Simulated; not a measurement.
COSSi at 2 levels of theory: results, times and hardware

COSSi (SMILES O=[Si]=C=S) has 4 atoms, and is taken here as neutral and with spin multiplicity 1. A run at the r²SCAN-D4/def2-SVP level (64 basis functions) needed 6.3 s, on 2 threads of an Arm Neoverse V2. Every run below took under ten seconds.

Neighbour distances: C–S 1.61 Å, Si–O 1.50 Å, Si–C 1.73 Å. Single points, run with an electronic-structure code. Each run used 2 threads of an Arm Neoverse V2.

Method     Basis                    Energy (hartree)  Wall time  Notes
r²SCAN-D4  def2-SVP (64 functions)  −800.46288        6.3 s      no search from other starts
HF         STO-3G (28 functions)    −789.74245        0.38 s

No ratio is drawn from the two times, since the runs differ in settings.

The r²SCAN-D4/def2-SVP run was launched with:
    dft run input.yaml --threads 2 --pin off --max-ram 4350MiB --events-out events.jsonl --progress --plain --runs-dir runs

Each time is the wall time of a single run on a shared host, where other jobs can slow it. The program was a development build of December 2026, and later builds may differ in speed. Unless noted, its times include a search for a lower state from other starts. The results hold for the settings shown, and need not be converged.
